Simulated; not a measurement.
# Timings for Si63N: PBE, HSE06 and more

The system is a supercell of composition Si63N with a charge of +1 per cell. A run at the HSE06 level (64 atoms, 1×1×1 shifted k mesh) needed 19 s, on one NVIDIA GB300 GPU and 8 threads of an Arm Neoverse V2. Every run below took under a minute.

Cell: 64 atoms, edges of 10.866 Å, angles of 90°, 20.04 Å³ per atom. Single points with forces, populations and analysis of states, run with an electronic-structure code. Settings: a 1×1×1 shifted k mesh; no spin polarisation; symmetry off.

| Method | Basis | Gap (eV) | Largest force (eV/Å) | Wall time | Hardware |
| --- | --- | --- | --- | --- | --- |
| LDA | PAW, 420 eV | 0.57 | 0.041 | 5.7 s | 1 × NVIDIA H100 + 2 threads, AMD EPYC 7R13 (Zen 3) |
| PBE | PAW, 420 eV | 0.63 | 0.119 | 5.7 s | 1 × NVIDIA H100 + 2 threads, AMD EPYC 7R13 (Zen 3) |
| r²SCAN | PAW, 500 eV | 0.81 | 0.138 | 9.1 s | 1 × NVIDIA H100 + 2 threads, AMD EPYC 7R13 (Zen 3) |
| HSE06 | PAW, 420 eV | 1.26 | 0.050 | 19 s | 1 × NVIDIA GB300 + 8 threads, Arm Neoverse V2 |
| PBE0 | PAW, 420 eV | 1.95 | 0.053 | 32 s | 1 × NVIDIA H100 + 2 threads, AMD EPYC 7R13 (Zen 3) |

No ratio to PBE is drawn for r²SCAN, HSE06 or PBE0, because of different hardware or settings or a GPU on a shared host. From PBE to HSE06 the gap goes from 0.63 to 1.26 eV.

The PBE0 run was launched with `dft run in.yaml --threads 2 --pin off --max-ram 20900MiB --runs-dir r --events-out ev --progress --plain --backend cuda --devices 0, --max-vram 18GiB`.

Each time is the wall time of a single run on a shared host, where other jobs can slow it. Other jobs may have used the GPU too. The program was a development build of December 2026, and later builds may differ in speed. Gaps lie between the cell's highest filled and lowest empty level on the k mesh. Results belong to these settings; their convergence is not shown here.
